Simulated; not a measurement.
# What PBE and CCSD(T) cost for Ru3H6

Ru3H6 has 9 atoms, and is taken here as neutral and with spin multiplicity 1. A run at the CCSD(T)/def2-TZVP level (156 basis functions) needed 2.2 min, on 4 threads of an Arm Neoverse V2, building on an earlier run.

Neighbour distances: Ru–Ru 2.22 to 2.50 Å, Ru–H 1.54 to 1.75 Å. Single points, run with an electronic-structure code. Settings: def2-TZVP (156 functions); no search from other starts; core potential; started from an earlier run. Each one ran with 4 threads of an Arm Neoverse V2.

| Method | Energy (hartree) | Correlation energy (hartree) | HOMO–LUMO gap (eV) | Dipole (D) | Wall time | Notes |
| --- | --- | --- | --- | --- | --- | --- |
| PBE-D4 | −288.35985 | – | 0.48 | 2.04 | 2.2 s | also forces |
| r²SCAN-D4 | −288.36946 | – | 0.84 | – | 3.7 s |  |
| HSE06-D4 | −288.16153 | – | 1.94 | – | 2.5 s |  |
| PBE0-D4 | −288.16281 | – | 2.70 | – | 2.6 s |  |
| r²SCANh-D4 | −288.27596 | – | 1.70 | – | 4.5 s |  |
| CCSD(T) | −287.21419 | −1.70394 | – | – | 2.2 min | no frozen orbitals |

No ratio to PBE-D4 is drawn for the higher levels, since the runs differ in settings. The T1 diagnostic reaches 0.098, so coupled cluster is less dependable here than usual.

The CCSD(T) run was launched with `dft run in.yaml --threads 4 --pin off --events-out ev --progress --plain --max-ram 3916MiB`.

Each time is the wall time of a single run on a shared host, where other jobs can slow it. The times of the program are those of a development build of December 2026. Results belong to these settings; their convergence is not shown here.
